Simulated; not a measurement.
# The cost of calculations on GaNHOCl

GaNHOCl has 5 atoms, and is taken here with a charge of +1 and with spin multiplicity 2. A run at the r²SCAN-D4/def2-SVP level (83 basis functions) finished in 4.2 s, on 1 thread of an Intel Xeon 6975P-C (Granite Rapids).

Neighbour distances: Ga–Cl 2.48 Å, N–O 1.15 Å, Cl–H 1.27 Å. No bond of normal length joins GaHCl and NO, which come within 2.52 Å. Single points, computed with an electronic-structure code. Settings: unrestricted. Each one ran with 1 thread of an Intel Xeon 6975P-C (Granite Rapids).

| Method | Basis | Energy (hartree) | Wall time | Notes |
| --- | --- | --- | --- | --- |
| r²SCAN-D4 | def2-SVP (83 functions) | −2514.69716 | 4.2 s | no search from other starts |
| HF | STO-3G (38 functions) | −2483.42598 | 9.0 s |  |

No cost ratio is given, since the runs differ in settings. ⟨S²⟩ of the unrestricted determinant reaches 2.00, against 0.75 for a pure spin state.

The r²SCAN-D4/def2-SVP run was launched with `dft run input.yaml --threads 1 --pin off --max-ram 2610MiB --events-out events.jsonl --progress --plain --runs-dir runs`.

Each time is the wall time of a single run on a host shared with other jobs, which makes it rough. The times of the program are those of a development build of December 2026. Unless noted, its times include a search for a lower state from other starts. The results hold for the settings shown, and need not be converged.
